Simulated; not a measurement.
# The cost of calculations on C5H4ClN3

C5H4ClN3 (SMILES C=Nc1cc(Cl)cnn1) has 13 atoms, and is taken here as neutral and with spin multiplicity 1. A run at the r²SCAN-D4/def2-SVP level (150 basis functions) took 2.2 s, on 4 threads of an Arm Neoverse V1. Every run below took under ten seconds.

Neighbour distances include: C–Cl 1.72 Å, N–N 1.29 Å, C–N 1.26 to 1.37 Å, C–C 1.38 to 1.41 Å. Single points, run with an electronic-structure code. Hardware for each run: 4 threads of an Arm Neoverse V1.
- r²SCAN-D4 (def2-SVP, 150 functions; no search from other starts): 2.2 s; energy −816.68730 hartree
- HF (STO-3G, 53 functions): 0.24 s; energy −805.03570 hartree

No cost ratio is given, since the runs differ in settings.

The r²SCAN-D4/def2-SVP run was launched with `dft run input.yaml --threads 4 --pin off --max-ram 7830MiB --events-out events.jsonl --progress --plain --runs-dir runs`.

Times are wall-clock times, each measured once on a shared host, where other jobs can slow it. The times of the program are those of a development build of December 2026. Unless noted, its times include a search for a lower state from other starts. The results hold for the settings shown, and need not be converged.
